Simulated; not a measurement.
C2H8O2Si at 11 levels of theory: results, times and hardware

C2H8O2Si (SMILES CO[SiH2]CO) has 13 atoms, and is taken here as neutral and with spin multiplicity 1. A run at the CCSD(T)/def2-TZVPP level (278 basis functions) took 3.2 min, on 4 threads of an Arm Neoverse V2.

Neighbour distances include: Si–O 1.65 Å, Si–C 1.88 Å, C–O 1.41 to 1.42 Å, Si–H 1.48 to 1.49 Å. Single points, run with an electronic-structure code. Hardware for each run: 4 threads of an Arm Neoverse V2.

Method     Basis                       Energy (hartree)  Correlation energy (hartree)  HOMO–LUMO gap (eV)  Dipole (D)  Wall time  Notes
BLYP-D4    def2-TZVPP (278 functions)  −521.03146        –                             5.35                –           2.1 s
revPBE-D4  def2-TZVPP (278 functions)  −520.97782        –                             5.41                –           2.1 s
B97M-V     def2-TZVPP (278 functions)  −520.96821        –                             6.01                –           9.0 s
r²SCAN-D4  def2-TZVPP (278 functions)  −520.93940        –                             6.08                2.07        4.2 s      also forces
HSE06-D4   def2-TZVPP (278 functions)  −520.69401        –                             6.97                –           3.0 s
PBE0-D4    def2-TZVPP (278 functions)  −520.71302        –                             7.75                –           2.7 s
ωB97X-V    def2-TZVPP (278 functions)  −520.97165        –                             12.19               –           7.0 s
B2PLYP     def2-TZVPP (278 functions)  −520.79483        –                             –                   –           4.8 s      9 frozen orbitals
MP2        def2-QZVPP (538 functions)  −520.22340        −1.02264                      –                   –           23 s       9 frozen orbitals
RPA@PBE    def2-TZVPP (278 functions)  −520.68205        −1.56401                      –                   –           5.5 s      9 frozen orbitals
CCSD(T)    def2-TZVPP (278 functions)  −520.21268        −1.03251                      –                   –           3.2 min    9 frozen orbitals

At the same numerical settings on the same kind of machine, B2PLYP/def2-TZVPP took about 2.3 times as long as BLYP-D4/def2-TZVPP, RPA@PBE/def2-TZVPP about 2.6 times and CCSD(T)/def2-TZVPP about 92 times. No ratio to BLYP-D4/def2-TZVPP is drawn for r²SCAN-D4/def2-TZVPP or MP2/def2-QZVPP, since the runs differ in settings.

The CCSD(T)/def2-TZVPP run was launched with:
    dft run in.yaml --threads 4 --pin off --events-out ev --progress --plain --max-ram 10444MiB

Times are wall-clock times, each measured once on a shared host, where other jobs can slow it. The times of the program are those of a development build of December 2026. Unless noted, its times include a search for a lower state from other starts. The results hold for the settings shown, and need not be converged.
